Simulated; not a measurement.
B3N3H5SF at 3 levels of theory: results, times and hardware

B3N3H5SF (SMILES FB1NBNB(S)N1) has 13 atoms, and is taken here as neutral and with spin multiplicity 1. A run at the CCSD(T)/def2-SVP level (141 basis functions) needed 80 s, on 2 threads of an Intel Xeon at 2.5 GHz (Skylake/Cascade Lake). Every run below took under five minutes.

Neighbour distances include: B–S 1.84 Å, B–F 1.35 Å, B–N 1.43 to 1.44 Å, S–H 1.36 Å. Single points, computed with an electronic-structure code. Hardware for each run: 2 threads of an Intel Xeon at 2.5 GHz (Skylake/Cascade Lake).

Method   Basis                       Energy (hartree)  Correlation energy (hartree)  Wall time  Notes
MP2      def2-TZVPP (329 functions)  −739.11841        −1.31398                      36 s       12 frozen orbitals
CCSD(T)  def2-SVP (141 functions)    −738.40077        −1.12493                      80 s       12 frozen orbitals

No ratio is drawn from the two times, since the runs differ in settings.

Another geometry was used too. Neighbour distances include: B–S 1.82 Å, B–F 1.34 Å, B–N 1.41 to 1.42 Å, S–H 1.33 Å. Single point, computed with an electronic-structure code. Settings: def2-SVP (141 functions); no search from other starts. r²SCAN-D4 took 7.5 s on 2 threads of an Intel Xeon at 2.5 GHz (Skylake/Cascade Lake). Result: energy −739.62762 hartree, HOMO–LUMO gap 6.17 eV.

The CCSD(T)/def2-SVP run was launched with:
    dft run input.yaml --threads 2 --pin off --max-ram 5220MiB --events-out events.jsonl --progress --plain --runs-dir runs

Each time is the wall time of a single run on a shared host, where other jobs can slow it. The times of the program are those of a development build of December 2026. Unless noted, its times include a search for a lower state from other starts. Results belong to these settings; their convergence is not shown here.
